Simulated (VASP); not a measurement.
What PBE and r²SCAN cost for Zr2CF2

The system is a slab of composition Zr2CF2. A run at the r²SCAN level (5 atoms, 12×12×1 k mesh) finished in 24 min in VASP, with 1 MPI rank on an Intel Xeon.

Cell: 5 atoms, edges of 3.208, 3.208 and 34.000 Å, angles of 90°, 90° and 120°. Single points with forces, stress and fields on a grid, run with VASP 6.6.1. Settings: a 12×12×1 k mesh; no spin polarisation. Each one ran with 1 MPI rank on an Intel Xeon.

Method      Basis                      Gap (eV)  Largest force (eV/Å)  Wall time
PBE-D3(BJ)  PAW (C, F, Zr_sv), 520 eV  none      0.020                 4.6 min
r²SCAN      PAW (C, F, Zr_sv), 580 eV  none      0.194                 24 min

No ratio is drawn from the two times, since the runs differ in settings. The time of r²SCAN includes a first step with PBE, which took 6.7 min.

Each step of the r²SCAN run was launched with:
    mpirun -np 1 vasp_std > vasp.out

Times are wall-clock times, each measured once on a shared host, where other jobs can slow it. Results belong to these settings; their convergence is not shown here.
